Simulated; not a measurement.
# What PBE and CCSD(T) cost for C3H12InP

C3H12InP has 17 atoms, and is taken here with a charge of −1 and with spin multiplicity 2. A run at the CCSD(T)/def2-SVP level (146 basis functions) took 26 s, on 8 threads of an AMD EPYC 9R45 (Zen 5). Every run below took under a minute.

Neighbour distances: In–C 2.25 to 2.26 Å, P–H 1.42 to 1.43 Å, C–H 1.11 Å. No bond of normal length joins C3H9In and PH3, which come within 2.54 Å. Single points, computed with an electronic-structure code. Settings: def2-SVP (146 functions); unrestricted; core potential. Each run used 8 threads of an AMD EPYC 9R45 (Zen 5).

| Method | Energy (hartree) | Correlation energy (hartree) | Wall time | Notes |
| --- | --- | --- | --- | --- |
| BLYP | −652.62562 | – | 0.90 s |  |
| PBE | −652.43240 | – | 0.88 s |  |
| r²SCAN | −652.74734 | – | 1.5 s |  |
| HF | −650.28099 | – | 0.74 s |  |
| B3LYP | −652.87972 | – | 1.1 s |  |
| PBE0-D4 | −652.51128 | – | 1.1 s |  |
| ωB97M-V | −652.60460 | – | 3.3 s |  |
| B2PLYP | −652.20685 | – | 1.4 s | 12 frozen orbitals |
| MP2 | −650.96536 | −0.68437 | 0.76 s | 12 frozen orbitals |
| RPA@PBE | −651.45125 | −1.22358 | 1.8 s | 12 frozen orbitals |
| CCSD(T) | −651.07486 | −0.79388 | 26 s | 12 frozen orbitals |

No ratio to PBE is drawn for the higher levels, because of different settings or searches for a lower state. MP2 gives 86 % of the correlation energy of CCSD(T).

The CCSD(T) run was launched with `dft run molecule.yaml --threads 8 --pin off --max-ram 17400MiB --events-out events.jsonl --progress --plain --runs-dir runs`.

Times are wall-clock times, each measured once on a shared host, where other jobs can slow it. The times of the program are those of a development build of December 2026. Unless noted, its times include a search for a lower state from other starts. Results belong to these settings; their convergence is not shown here.
